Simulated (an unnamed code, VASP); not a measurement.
# The cost of calculations on Cu14Si

The system is a slab of composition Cu14Si. A relaxation of the atoms at the r²SCAN level (15 atoms, 6×6×1 k mesh) took 85 s in the unnamed code, on 4 threads of an Intel Xeon Platinum 8488C (Sapphire Rapids).

Starting cell: 15 atoms, edges of 4.383, 4.383 and 20.265 Å, angles of 90°, 90° and 120°. Relaxation of the atoms, run with the unnamed code. Settings: plane waves to 500 eV with PAW (an earlier set); a 6×6×1 k mesh; no spin polarisation. r²SCAN took 85 s on 4 threads of an Intel Xeon Platinum 8488C (Sapphire Rapids). Result: no gap.

Another structure of this composition, at the start: 15 atoms, edges of 4.444, 4.444 and 20.380 Å, angles of 90°, 90° and 120°. Relaxation of the atoms, run with VASP 6.6.1. Settings: plane waves to 520 eV with PAW (Cu, Si); a 9×9×1 k mesh; no spin polarisation; PBE. Result: no gap.

The r²SCAN run was launched with `dft run input.yaml --threads 4 --pin off --max-ram 10240MiB --backend cpu --events-out ev --progress --plain --runs-dir out`.

Times are wall-clock times, each measured once on a shared host, where other jobs can slow it. The unnamed code was a development build of December 2026, and later builds may differ in speed. Results belong to these settings; their convergence is not shown here.
